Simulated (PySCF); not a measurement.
# What TPSSh and CAM-B3LYP cost for YbBr2

YbBr2 has 3 atoms, and is taken here with a charge of +1 and with spin multiplicity 1. A run at the CAM-B3LYP level (97 basis functions) needed 6.7 s in PySCF, on 2 threads of an Arm Neoverse V1, building on an earlier run. Every run below took under ten seconds.

Neighbour distances: Yb–Br 2.48 Å. Single points with forces, computed with PySCF 2.14.0. Settings: Yb lcecp-1-SVP with ECP59, Br def2-SVP (97 functions); density fitting; 13 f electrons in the core, outside the multiplicity; started from an earlier run. Hardware for each run: 2 threads of an Arm Neoverse V1.

| Method | Energy (hartree) | HOMO–LUMO gap (eV) | Wall time |
| --- | --- | --- | --- |
| CAM-B3LYP | −5187.19438 | 6.82 | 6.7 s |
| TPSSh | −5186.81401 | 4.06 | 5.1 s |

No ratio is drawn from the two times, because of a start from an earlier run.

The CAM-B3LYP run was launched with `OMP_NUM_THREADS=2 python run.py`.

Each time is the wall time of a single run on a shared host, where other jobs can slow it. The results hold for the settings shown, and need not be converged.
